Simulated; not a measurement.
CHClSiZn at 2 levels of theory: results, times and hardware

CHClSiZn has 5 atoms, and is taken here as neutral and with spin multiplicity 1. A run at the r²SCAN-D4/def2-SVP level (86 basis functions) needed 2.4 s, on 2 threads of an AMD EPYC 7R43 (Zen 3). Every run below took under ten seconds.

Neighbour distances: Zn–Si 2.40 Å, Si–Cl 2.08 Å, Si–C 1.72 Å, C–H 1.09 Å. Single points, computed with an electronic-structure code. Each run used 2 threads of an AMD EPYC 7R43 (Zen 3).

Method     Basis                    Energy (hartree)  HOMO–LUMO gap (eV)  Wall time  Notes
r²SCAN-D4  def2-SVP (86 functions)  −2567.05299       1.68                2.4 s      no search from other starts
HF         STO-3G (42 functions)    −2535.23539       –                   3.3 s

No ratio is drawn from the two times, since the runs differ in settings.

The r²SCAN-D4/def2-SVP run was launched with:
    dft run input.yaml --threads 2 --pin off --max-ram 4350MiB --events-out events.jsonl --progress --plain --runs-dir runs

Each time is the wall time of a single run on a shared host, where other jobs can slow it. The times of the program are those of a development build of December 2026. Unless noted, its times include a search for a lower state from other starts. Results belong to these settings; their convergence is not shown here.
